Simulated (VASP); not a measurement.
# Timings for PoTe: PBE and r²SCAN

The system is a crystal of composition PoTe. A run at the r²SCAN level (2 atoms, 8×8×8 k mesh) needed 2.6 min in VASP, with 1 MPI rank on an AMD EPYC 9R14 (Zen 4). Every run below took under five minutes.

Cell: 2 atoms, space group F-43m, edges of 5.188 Å, angles of 60°, 49.38 Å³ per atom. Single points, computed with VASP 6.6.1. Settings: an 8×8×8 k mesh; no spin polarisation.
- PBE (plane waves to 500 eV with PAW (Po_d, Te)): 24 s with 1 MPI rank on an Intel Xeon Platinum 8375C (Ice Lake); no gap, pressure 0.0 GPa
- r²SCAN (plane waves to 550 eV with PAW (Po_d, Te); also fields on a grid): 2.6 min with 1 MPI rank on an AMD EPYC 9R14 (Zen 4); no gap, pressure −0.5 GPa

No cost ratio is given, since the runs differ in hardware and settings. The time of r²SCAN includes a first step with PBE, which took 28 s.

Each step of the r²SCAN run was launched with `mpirun -np 1 vasp_std > vasp.out`.

Each time is the wall time of a single run on a shared host, where other jobs can slow it. The results hold for the settings shown, and need not be converged.
